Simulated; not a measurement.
# What HF and r²SCAN cost for Si2NF2

Si2NF2 has 5 atoms, and is taken here with a charge of +1 and with spin multiplicity 1. A run at the r²SCAN-D4/def2-SVP level (78 basis functions) needed 0.96 s, on 1 thread of an Intel Xeon 6975P-C (Granite Rapids). Every run below took under ten seconds.

Neighbour distances: Si–F 1.57 to 1.61 Å, Si–N 1.56 Å. No bond of normal length joins SiNF and SiF, which come within 2.42 Å. Single points, computed with an electronic-structure code. Each run used 1 thread of an Intel Xeon 6975P-C (Granite Rapids).

| Method | Basis | Energy (hartree) | HOMO–LUMO gap (eV) | Wall time | Notes |
| --- | --- | --- | --- | --- | --- |
| r²SCAN-D4 | def2-SVP (78 functions) | −832.47878 | 0.66 | 0.96 s | no search from other starts |
| HF | STO-3G (33 functions) | −820.65732 | – | 0.14 s |  |

No ratio is drawn from the two times, since the runs differ in settings.

The r²SCAN-D4/def2-SVP run was launched with `dft run input.yaml --threads 1 --pin off --max-ram 2610MiB --events-out events.jsonl --progress --plain --runs-dir runs`.

Each time is the wall time of a single run on a shared host, where other jobs can slow it. The times of the program are those of a development build of December 2026. Unless noted, its times include a search for a lower state from other starts. Results belong to these settings; their convergence is not shown here.
